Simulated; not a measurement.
# How long does r²SCAN take for BaPtSi3?

The system is a crystal of composition BaPtSi3. A run at the r²SCAN level (5 atoms, 10×10×10 k mesh) took 19 s, on 4 threads of an Arm Neoverse V1.

Cell: 5 atoms, space group I4mm, edges of 5.941 Å, angles of 136.1°, 136.1° and 63.8°, 19.89 Å³ per atom. Single points with forces, stress and populations, computed with an electronic-structure code. Settings: a 10×10×10 k mesh; no spin polarisation. Each run used 4 threads of an Arm Neoverse V1.
- LDA (plane waves to 420 eV with PAW): 10 s; no gap, pressure −5.4 GPa, largest force 0.171 eV/Å
- PBEsol (plane waves to 420 eV with PAW): 9.7 s; no gap, pressure −3.5 GPa, largest force 0.133 eV/Å
- r²SCAN (plane waves to 500 eV with PAW; also fields on a grid): 19 s; no gap, pressure −0.9 GPa, largest force 0.145 eV/Å

No ratio to LDA is drawn for r²SCAN, since the runs differ in settings.

The r²SCAN run was launched with `dft run input.yaml --threads 4 --pin off --max-ram 7168MiB --backend cpu --events-out ev --progress --plain --runs-dir out`.

Times are wall-clock times, each measured once on a shared host, where other jobs can slow it. The times of the program are those of a development build of December 2026. Results belong to these settings; their convergence is not shown here.
